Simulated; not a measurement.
Y3F2 at 2 levels of theory: results, times and hardware

The system is a crystal of composition Y3F2. A run at the r²SCAN level (5 atoms, 12×12×12 k mesh) finished in 86 s, on 1 thread of an Intel Xeon Platinum 8259CL (Cascade Lake).

Starting cell: 5 atoms, space group R-3m, edges of 4.701 Å, angles of 75.7°, 19.13 Å³ per atom. Relaxation of cell and atoms, computed with an electronic-structure code. Settings: plane waves to 420 eV with PAW; a 4×4×4 k mesh; no spin polarisation. PBE took 42 s on 1 thread of an Intel Xeon Platinum 8259CL (Cascade Lake). Result: relaxed volume 27.67 Å³/atom, no gap.

Another cell: 5 atoms, space group R-3m, edges of 9.760 Å, angles of 21.8°, 22.42 Å³ per atom. Single point with forces and stress, run with an electronic-structure code. Settings: plane waves to 500 eV with PAW; a 12×12×12 k mesh; no spin polarisation. r²SCAN took 86 s on 1 thread of an Intel Xeon Platinum 8259CL (Cascade Lake). Result: no gap, pressure −0.8 GPa, largest force 0.294 eV/Å.

The r²SCAN run was launched with:
    dft run input.yaml --threads 1 --pin off --max-ram 2560MiB --backend cpu --events-out ev --progress --plain --runs-dir out

Times are wall-clock times, each measured once on a shared host, where other jobs can slow it. The program was a development build of December 2026, and later builds may differ in speed. Results belong to these settings; their convergence is not shown here.
